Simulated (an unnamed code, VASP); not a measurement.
# The cost of calculations on RbLuO2

The system is a crystal of composition RbLuO2. A run at the G₀W₀@LDA level (4 atoms, 4×4×4 k mesh) took 22 min in VASP, with 1 MPI rank on an Intel Xeon.

Cell: 4 atoms, space group R-3m, edges of 6.779 Å, angles of 29°, 16.24 Å³ per atom. Single points, computed with VASP 6.6.1. Settings: no spin polarisation.

| Method | Basis | k mesh | Gap (eV) | Pressure (GPa) | Largest force (eV/Å) | Wall time | Hardware | Notes |
| --- | --- | --- | --- | --- | --- | --- | --- | --- |
| PBE | PAW (Lu, O, Rb_sv), 600 eV | 4×4×4 | 3.33 | 3.6 | 0.234 | 2.2 min | 1 MPI rank, Intel Xeon | also forces and stress |
| r²SCAN | PAW (Lu, O, Rb_sv), 660 eV | 2×2×2 | 3.77 | 2.3 | 0.075 | 3.6 min | 1 MPI rank, Intel Xeon | also forces and stress |
| G₀W₀@LDA | PAW (Lu, O_GW, Rb_sv_GW), 500 eV | 4×4×4 | 5.96 | – | – | 22 min | 1 MPI rank, Intel Xeon | 53 bands; screening to 60 eV; PRECFOCK = Fast |
| G₀W₀@PBEsol | PAW (Lu, O_GW, Rb_sv_GW), 500 eV | 2×2×2 | 5.13 | – | – | 4.5 min | 1 MPI rank, AMD EPYC (Zen 5) | 193 bands; screening to 200 eV; PRECFOCK = Fast |
| G₀W₀@r²SCAN | PAW (Lu, O_GW, Rb_sv_GW), 500 eV | 2×2×2 | 5.68 | – | – | 7.6 min | 1 MPI rank, Intel Xeon | 193 bands; screening to 60 eV; PRECFOCK = Fast |

No ratio to PBE is drawn for the higher levels, since the runs differ in hardware or settings. The 5.96 eV of G₀W₀@LDA is a quasiparticle gap; its starting point has 3.15 eV. The time of r²SCAN includes a first step with PBE, which took 60 s. Of the 7.6 min for G₀W₀@r²SCAN, the GW step itself took 2.3 min.

The cell is the same as above. Single points with forces, stress and bands on a path, computed with the unnamed code. Settings: no spin polarisation. Hardware for each run: 4 threads of an Arm Neoverse V1.

| Method | Basis | k mesh | Gap (eV) | Pressure (GPa) | Largest force (eV/Å) |
| --- | --- | --- | --- | --- | --- |
| PBE | PAW, 420 eV | 8×8×8 | 3.36 | 3.0 | 0.169 |
| r²SCAN | PAW, 500 eV | 8×8×8 | 3.79 | 0.0 | 0.000 |
| HSE06 | PAW, 420 eV | 6×6×6 | 5.02 | 1.0 | 0.039 |

No ratio to PBE is drawn for r²SCAN or HSE06, since the runs differ in settings.

Starting cell: 4 atoms, space group R-3m, edges of 6.711 Å, angles of 29.3°, 15.98 Å³ per atom. Relaxations at fixed volume, run with the unnamed code. Settings: an 8×8×8 k mesh; no spin polarisation. Each one ran with 4 threads of an Arm Neoverse V1.

| Method | Basis | Gap (eV) |
| --- | --- | --- |
| PBE-D4 | PAW, 420 eV | 3.39 |
| r²SCAN | PAW, 500 eV | 3.78 |

Each step of the G₀W₀@LDA run was launched with `mpirun -np 1 vasp_std > vasp.out`.

Each time is the wall time of a single run on a host shared with other jobs, which makes it rough. Gaps are read on the k mesh, which can miss the band edges. The 2×2×2 mesh is coarse, and a denser one would cost more. The results hold for the settings shown, and need not be converged.
